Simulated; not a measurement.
# Ti16AlN16 at 3 levels of theory: results, times and hardware

The system is a supercell of composition Ti16AlN16. A run at the r²SCAN level (33 atoms, 3×3×3 k mesh) needed 23 s, on 8 threads of an Intel Xeon Platinum 8375C (Ice Lake). Every run below took under a minute.

Cell: 33 atoms, edges of 7.355 Å, angles of 109.5°, 9.28 Å³ per atom. Single points with forces, run with an electronic-structure code. Settings: a 3×3×3 k mesh; no spin polarisation. Each one ran with 8 threads of an Intel Xeon Platinum 8375C (Ice Lake).
- LDA (plane waves to 420 eV with PAW (an earlier set)): 10 s; no gap, largest force 0.140 eV/Å
- PBEsol (plane waves to 420 eV with PAW (an earlier set)): 10 s; no gap, largest force 0.059 eV/Å
- r²SCAN (plane waves to 500 eV with PAW (an earlier set)): 23 s; no gap, largest force 0.196 eV/Å

No ratio to LDA is drawn for r²SCAN, since the runs differ in settings.

The r²SCAN run was launched with `dft run input.yaml --threads 8 --pin off --max-ram 18841MiB --backend cpu --events-out ev --progress --plain --runs-dir out`.

Times are wall-clock times, each measured once on a shared host, where other jobs can slow it. The times of the program are those of a development build of December 2026. Results belong to these settings; their convergence is not shown here.
